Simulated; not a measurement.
# C7H9N: results and run times by method

C7H9N (SMILES C=CC1(C#N)CCC1) has 17 atoms, and is taken here as neutral and with spin multiplicity 1. A run at the CCSD(T)/def2-SVP level (157 basis functions) took 81 s, on 2 threads of an Arm Neoverse V2. Every run below took under five minutes.

Neighbour distances: C–N 1.16 Å, C–C 1.34 to 1.57 Å, C–H 1.09 to 1.10 Å. Single points, run with an electronic-structure code. Each one ran with 2 threads of an Arm Neoverse V2.
- MP2 (def2-TZVPP, 374 functions; 8 frozen orbitals): 20 s; energy −326.15417 hartree, correlation energy −1.33294 hartree
- CCSD(T) (def2-SVP, 157 functions; 8 frozen orbitals): 81 s; energy −325.67207 hartree, correlation energy −1.20966 hartree

No cost ratio is given, since the runs differ in settings.

Another geometry was used too. Neighbour distances: C–N 1.14 Å, C–C 1.32 to 1.55 Å, C–H 1.08 to 1.09 Å. Single point, run with an electronic-structure code. Settings: def2-SVP (157 functions); no search from other starts. r²SCAN-D4 took 3.9 s on 2 threads of an Arm Neoverse V2. Result: energy −326.39909 hartree, HOMO–LUMO gap 5.90 eV.

The CCSD(T)/def2-SVP run was launched with `dft run input.yaml --threads 2 --pin off --max-ram 5220MiB --events-out events.jsonl --progress --plain --runs-dir runs`.

Each time is the wall time of a single run on a shared host, where other jobs can slow it. The program was a development build of December 2026, and later builds may differ in speed. Unless noted, its times include a search for a lower state from other starts. Results belong to these settings; their convergence is not shown here.
